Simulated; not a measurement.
# MoAlH3O3F6 at 10 levels of theory: results, times and hardware

MoAlH3O3F6 has 14 atoms, and is taken here as neutral and with spin multiplicity 1. A run at the CCSD(T)/def2-SVP level (175 basis functions) took 3.3 min, on 8 threads of an Arm Neoverse V2. Every run below took under five minutes.

Neighbour distances include: Mo–Al 3.18 Å, Mo–F 1.82 to 2.12 Å, Mo–O 2.04 Å, Al–F 1.81 Å. Single points, computed with an electronic-structure code. Settings: core potential. Hardware for each run: 8 threads of an Arm Neoverse V2.

| Method | Basis | Energy (hartree) | Dipole (D) | Wall time | Notes |
| --- | --- | --- | --- | --- | --- |
| LDA | def2-TZVPP | −1131.50434 | 1.69 | 3.6 s | also forces |
| PBE-D4 | def2-TZVPP | −1137.14368 | 1.69 | 5.4 s | also forces |
| B97M-V | def2-TZVPP | −1137.69097 | 1.76 | 20 s | also forces |
| r²SCAN-D4 | def2-TZVPP | −1137.71352 | 1.77 | 11 s | also forces |
| B3LYP-D4 | def2-TZVPP | −1138.06844 | 1.82 | 13 s | also forces |
| PBE0-D4 | def2-TZVPP | −1137.06771 | 1.83 | 12 s | also forces |
| ωB97M-V | def2-TZVPP | −1137.68565 | 1.88 | 26 s | also forces |
| B2PLYP | def2-TZVPP | −1137.33865 | – | 22 s |  |
| MP2 | def2-TZVPP | −1136.00099 | – | 14 s |  |
| CCSD(T) | def2-SVP (175 functions) | −1134.15663 | – | 3.3 min |  |

On like hardware and at like settings, r²SCAN-D4/def2-TZVPP took about 2.0 times as long as PBE-D4/def2-TZVPP, and ωB97M-V/def2-TZVPP about 4.9 times. No ratio to PBE-D4/def2-TZVPP is drawn for B2PLYP/def2-TZVPP, MP2/def2-TZVPP or CCSD(T)/def2-SVP, since the runs differ in settings.

The CCSD(T)/def2-SVP run was launched with `dft run input.yaml --threads 8 --pin off --max-ram 18432MiB --backend cpu --events-out ev --progress --plain --runs-dir out`.

Each time is the wall time of a single run on a shared host, where other jobs can slow it. The program was a development build of December 2026, and later builds may differ in speed. Unless noted, its times include a search for a lower state from other starts. The results hold for the settings shown, and need not be converged.
